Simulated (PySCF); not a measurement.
# What KT3 and PBE0 cost for C5H7NOSi

C5H7NOSi (SMILES O=C=N[SiH]1CC=CC1) has 15 atoms, and is taken here as neutral and with spin multiplicity 1. An NMR calculation at the PBE0/pcSseg-2 level (393 basis functions) took 59 s in PySCF, on 2 threads of an Intel Xeon Platinum 8488C (Sapphire Rapids). Every run below took under five minutes.

Neighbour distances include: Si–N 1.72 Å, Si–C 1.88 Å, C–O 1.17 Å, C–N 1.19 Å. NMR calculations, computed with PySCF 2.14.0 (with in-house routines). Settings: pcSseg-2 (393 functions); density fitting. Hardware for each run: 2 threads of an Intel Xeon Platinum 8488C (Sapphire Rapids).
- KT3: 64 s; mean C shielding 97.2 ppm, mean H shielding 28.07 ppm, HOMO–LUMO gap 5.51 eV
- B97-2: 51 s; mean C shielding 94.9 ppm, mean H shielding 28.13 ppm, HOMO–LUMO gap 7.27 eV
- PBE0 (also field gradients): 59 s; mean C shielding 93.8 ppm, mean H shielding 27.98 ppm, HOMO–LUMO gap 7.57 eV
- ωB97X-D: 65 s; mean C shielding 93.7 ppm, mean H shielding 28.18 ppm, HOMO–LUMO gap 11.22 eV

With matching settings and hardware, ωB97X-D took about as long as KT3. No ratio to KT3 is drawn for PBE0, since the runs differ in settings.

Times are wall-clock times, each measured once on a host shared with other jobs, which makes it rough. Results belong to these settings; their convergence is not shown here.
